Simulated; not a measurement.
# How long does HSE06 take for Al32CO47?

The system is a supercell of composition Al32CO47 with a charge of −2 per cell. A run at the HSE06 level (80 atoms, 1×1×1 k mesh) finished in 8.4 s, on one NVIDIA H100 GPU and 4 threads of an AMD EPYC 7R13 (Zen 3), building on an earlier run.

Cell: 80 atoms, edges of 10.361 Å, angles of 55.3°, 8.76 Å³ per atom. Single points with forces, run with an electronic-structure code. Settings: no spin polarisation. Hardware for each run: one NVIDIA H100 GPU and 4 threads of an AMD EPYC 7R13 (Zen 3).
- PBE (plane waves to 420 eV with PAW (an earlier set); 2×2×2 shifted mesh; started from an earlier run; also populations and analysis of states): 3.5 s; gap 2.79 eV, largest force 0.060 eV/Å
- r²SCAN (plane waves to 500 eV with PAW (an earlier set); 1×1×1 mesh): 1.9 s; gap 3.03 eV, largest force 0.074 eV/Å
- HSE06 (plane waves to 420 eV with PAW (an earlier set); 1×1×1 mesh; started from an earlier run; also populations and analysis of states): 8.4 s; gap 3.82 eV, largest force 0.109 eV/Å

No ratio to PBE is drawn for r²SCAN or HSE06, since the runs differ in settings.

Each time is the wall time of a single run on a host shared with other jobs, which makes it rough. Other jobs may have used the GPU too. The times of the program are those of a development build of December 2026. Gaps lie between the cell's highest filled and lowest empty level on the k mesh. The 1×1×1 mesh is coarse, and a denser one would cost more. Results belong to these settings; their convergence is not shown here.
